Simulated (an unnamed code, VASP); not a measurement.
# BaZnCl4 at 2 levels of theory: results, times and hardware

The system is a crystal of composition BaZnCl4. A relaxation of cell and atoms at the r²SCAN+rVV10 level (6 atoms, 6×6×4 k mesh) took 89 min in VASP, with 1 MPI rank on an AMD EPYC (Zen 4).

Starting cell: 6 atoms, space group P4/mmm, edges of 4.572, 4.572 and 8.045 Å, angles of 90°, 28.03 Å³ per atom. Relaxation of cell and atoms, run with VASP 6.6.1. Settings: plane waves to 550 eV with PAW (Ba_sv, Cl, Zn); a 6×6×4 k mesh; no spin polarisation. r²SCAN+rVV10 took 89 min with 1 MPI rank on an AMD EPYC (Zen 4). Result: relaxed volume 28.45 Å³/atom, gap 1.64 eV.

The time of r²SCAN+rVV10 includes a first relaxation with PBE, which took 19 min.

Starting cell: 6 atoms, space group P4/mmm, edges of 4.890, 4.890 and 7.038 Å, angles of 90°, 28.05 Å³ per atom. Relaxation of cell and atoms, run with the unnamed code. Settings: plane waves to 420 eV with PAW; a 4×4×4 k mesh; no spin polarisation; PBEsol. Result: relaxed volume 25.34 Å³/atom, gap 1.18 eV.

Each step of the r²SCAN+rVV10 run was launched with `mpirun -np 1 vasp_std > vasp.out`.

Each time is the wall time of a single run on a shared host, where other jobs can slow it. Gaps are read on the k mesh, which can miss the band edges. The results hold for the settings shown, and need not be converged.
